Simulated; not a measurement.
# C6H3BrF2: results and run times by method

C6H3BrF2 (SMILES C#CCC#CC(F)(F)Br) has 12 atoms, and is taken here as neutral and with spin multiplicity 1. A run at the r²SCAN-D4/def2-SVP level (159 basis functions) needed 2.2 s, on 4 threads of an Arm Neoverse V2. Every run below took under ten seconds.

Neighbour distances: C–Br 2.00 Å, C–F 1.34 Å, C–C 1.20 to 1.45 Å, C–H 1.05 to 1.10 Å. Single points, computed with an electronic-structure code. Each one ran with 4 threads of an Arm Neoverse V2.
- r²SCAN-D4 (def2-SVP, 159 functions; no search from other starts): 2.2 s; energy −3003.26269 hartree
- HF (STO-3G, 61 functions): 0.28 s; energy −2966.74360 hartree

No ratio is drawn from the two times, since the runs differ in settings.

The r²SCAN-D4/def2-SVP run was launched with `dft run input.yaml --threads 4 --pin off --max-ram 7830MiB --events-out events.jsonl --progress --plain --runs-dir runs`.

Each time is the wall time of a single run on a shared host, where other jobs can slow it. The times of the program are those of a development build of December 2026. Unless noted, its times include a search for a lower state from other starts. The results hold for the settings shown, and need not be converged.
